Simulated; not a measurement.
# Ge4H2O9 at 2 levels of theory: results, times and hardware

Ge4H2O9 has 15 atoms, and is taken here with a charge of +1 and with spin multiplicity 2. A run at the PBE0-D4/def2-SVP level (264 basis functions) took 1.9 min, on 4 threads of an Intel Xeon at 2.5 GHz. Every run below took under five minutes.

Neighbour distances: Ge–Ge 2.54 Å, Ge–O 1.64 to 1.86 Å, O–H 0.98 to 1.00 Å. Single points, computed with an electronic-structure code. Settings: def2-SVP (264 functions); unrestricted; no search from other starts. Each run used 4 threads of an Intel Xeon at 2.5 GHz.

| Method | Energy (hartree) | Wall time | Notes |
| --- | --- | --- | --- |
| PBE-D4 | −8982.62981 | 35 s | started from an earlier run |
| PBE0-D4 | −8982.75508 | 1.9 min |  |

No cost ratio is given, since the runs differ in settings.

The PBE0-D4 run was launched with `dft run in.yaml --threads 4 --pin off --events-out ev --progress --plain --max-ram 6963MiB`.

Times are wall-clock times, each measured once on a shared host, where other jobs can slow it. The program was a development build of December 2026, and later builds may differ in speed. The results hold for the settings shown, and need not be converged.
